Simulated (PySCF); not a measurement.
# How long does PBE0 take for C5H11GeN?

C5H11GeN (SMILES CC#CC[N](C)[GeH3]) has 18 atoms, and is taken here as neutral and with spin multiplicity 1. An NMR calculation at the PBE0/pcSseg-1 level (198 basis functions) finished in 30 s in PySCF, on 1 thread of an Arm Neoverse V1. Every run below took under a minute.

Neighbour distances include: Ge–N 1.82 Å, C–N 1.45 Å, C–C 1.20 to 1.45 Å, Ge–H 1.49 to 1.52 Å. NMR calculations, computed with PySCF 2.14.0 (with in-house routines). Settings: density fitting. Hardware for each run: 1 thread of an Arm Neoverse V1.
- PBE (6-31G, 103 functions): 21 s; mean C shielding 148.8 ppm, mean H shielding 29.68 ppm, HOMO–LUMO gap 4.39 eV
- B97-2 (def2-SVPD, 246 functions; continuum solvent, tetrahydrofuran): 40 s; mean C shielding 147.4 ppm, mean H shielding 28.73 ppm, HOMO–LUMO gap 6.47 eV
- PBE0 (pcSseg-1, 198 functions; also field gradients): 30 s; mean C shielding 134.7 ppm, mean H shielding 28.59 ppm, HOMO–LUMO gap 6.85 eV

No ratio to PBE/6-31G is drawn for B97-2/def2-SVPD or PBE0/pcSseg-1, since the runs differ in settings.

Times are wall-clock times, each measured once on a shared host, where other jobs can slow it. Results belong to these settings; their convergence is not shown here.
